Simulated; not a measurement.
# How long does r²SCAN take for C4H10OSi?

C4H10OSi (SMILES C=CC[SiH2]CO) has 16 atoms, and is taken here as neutral and with spin multiplicity 1. A run at the r²SCAN-D4/def2-SVP level (138 basis functions) finished in 3.3 s, on 2 threads of an Arm Neoverse V2. Every run below took under ten seconds.

Neighbour distances include: Si–C 1.92 Å, C–O 1.42 Å, C–C 1.32 to 1.49 Å, Si–H 1.46 to 1.47 Å. Single points, computed with an electronic-structure code. Each one ran with 2 threads of an Arm Neoverse V2.

| Method | Basis | Energy (hartree) | HOMO–LUMO gap (eV) | Wall time | Notes |
| --- | --- | --- | --- | --- | --- |
| r²SCAN-D4 | def2-SVP (138 functions) | −522.69345 | 4.94 | 3.3 s | no search from other starts |
| HF | STO-3G (44 functions) | −514.85060 | – | 0.24 s |  |

No ratio is drawn from the two times, since the runs differ in settings.

The r²SCAN-D4/def2-SVP run was launched with `dft run input.yaml --threads 2 --pin off --max-ram 5220MiB --events-out events.jsonl --progress --plain --runs-dir runs`.

Each time is the wall time of a single run on a host shared with other jobs, which makes it rough. The program was a development build of December 2026, and later builds may differ in speed. Unless noted, its times include a search for a lower state from other starts. The results hold for the settings shown, and need not be converged.
